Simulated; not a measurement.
# How long does PBE0 take for C2H6O3W?

C2H6O3W has 12 atoms, and is taken here as neutral and with spin multiplicity 3, which need not be its ground state. A run at the PBE0-D4/def2-TZVP level (231 basis functions) finished in 22 s, on 4 threads of an Arm Neoverse V1. Every run below took under a minute.

Neighbour distances include: W–O 1.90 to 1.92 Å, W–C 1.75 Å, C–C 1.47 Å, O–H 0.96 to 0.97 Å. Single points, computed with an electronic-structure code. Settings: def2-TZVP (231 functions); unrestricted; no search from other starts; core potential. Each run used 4 threads of an Arm Neoverse V1.

| Method | Energy (hartree) | Wall time | Notes |
| --- | --- | --- | --- |
| PBE-D4 | −372.41253 | 8.0 s | started from an earlier run |
| r²SCAN-D4 | −372.58550 | 27 s | started from an earlier run |
| PBE0-D4 | −372.35354 | 22 s |  |

No ratio to PBE-D4 is drawn for r²SCAN-D4 or PBE0-D4, because of different settings or a start from an earlier run.

The PBE0-D4 run was launched with `dft run in.yaml --threads 4 --pin off --events-out ev --progress --plain --max-ram 4787MiB`.

Each time is the wall time of a single run on a shared host, where other jobs can slow it. The times of the program are those of a development build of December 2026. The results hold for the settings shown, and need not be converged.
